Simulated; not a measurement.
# Rb2TiBr6 at 2 levels of theory: results, times and hardware

The system is a crystal of composition Rb2TiBr6. A relaxation of cell and atoms at the r²SCAN level (9 atoms, 5×5×5 k mesh) needed 95 s, on 2 threads of an Arm Neoverse V1, building on an earlier run. Every run below took under five minutes.

Starting cell: 9 atoms, space group Fm-3m, edges of 7.293 Å, angles of 60°, 30.48 Å³ per atom. Relaxation of cell and atoms, run with an electronic-structure code. Further output: DOS, Bader charges, populations and fields on a grid. Settings: plane waves to 500 eV with PAW; a 5×5×5 k mesh; no spin polarisation; started from an earlier run. r²SCAN took 95 s on 2 threads of an Arm Neoverse V1. Result: relaxed volume 32.78 Å³/atom, gap 1.76 eV.

Another cell: 9 atoms, space group Fm-3m, edges of 7.187 Å, angles of 60°, 29.17 Å³ per atom. Single point with forces and stress, run with an electronic-structure code. Settings: plane waves to 420 eV with PAW; a 3×3×3 k mesh; no spin polarisation. PBE took 3.0 s on 1 thread of an Arm Neoverse V2. Result: gap 1.63 eV, pressure 7.1 GPa, largest force 1.701 eV/Å.

The forces show that the atoms are well away from equilibrium.

The r²SCAN run was launched with `dft run input.yaml --threads 2 --pin off --max-ram 3584MiB --backend cpu --events-out ev --progress --plain --runs-dir out`.

Each time is the wall time of a single run on a shared host, where other jobs can slow it. The program was a development build of December 2026, and later builds may differ in speed. Gaps are read on the k mesh, which can miss the band edges. Results belong to these settings; their convergence is not shown here.
